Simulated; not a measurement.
# C5H3FN2Se at 4 levels of theory: results, times and hardware

C5H3FN2Se (SMILES Cc1n[se]c(C#N)c1F) has 12 atoms, and is taken here as neutral and with spin multiplicity 1. A run at the CCSD(T)/def2-SVP level (159 basis functions) needed 78 s, on 4 threads of an Arm Neoverse V1.

Neighbour distances include: N–Se 1.83 Å, C–Se 1.89 Å, C–F 1.33 Å, C–N 1.18 to 1.32 Å. Single points, run with an electronic-structure code. Each one ran with 4 threads of an Arm Neoverse V1.

| Method | Basis | Energy (hartree) | Correlation energy (hartree) | HOMO–LUMO gap (eV) | Dipole (D) | Wall time | Notes |
| --- | --- | --- | --- | --- | --- | --- | --- |
| PBE0 | def2-SVPD (228 functions) | −2801.89387 | – | 5.09 | 3.51 | 9.3 s | also forces |
| MP2 | def2-TZVPP (338 functions) | −2801.05746 | −1.69718 | – | – | 18 s | 17 frozen orbitals |
| CCSD(T) | def2-SVP (159 functions) | −2800.06172 | −1.46958 | – | – | 78 s | 17 frozen orbitals |

No ratio to PBE0/def2-SVPD is drawn for MP2/def2-TZVPP or CCSD(T)/def2-SVP, since the runs differ in settings.

Another geometry was used too. Neighbour distances include: N–Se 1.77 Å, C–Se 1.87 Å, C–F 1.33 Å, C–N 1.15 to 1.31 Å. Single point, run with an electronic-structure code. Settings: def2-SVP (159 functions); no search from other starts. r²SCAN-D4 took 2.6 s on 4 threads of an Arm Neoverse V1. Result: energy −2802.38413 hartree.

The CCSD(T)/def2-SVP run was launched with `dft run input.yaml --threads 4 --pin off --max-ram 7830MiB --events-out events.jsonl --progress --plain --runs-dir runs`.

Each time is the wall time of a single run on a host shared with other jobs, which makes it rough. The times of the program are those of a development build of December 2026. Unless noted, its times include a search for a lower state from other starts. The results hold for the settings shown, and need not be converged.
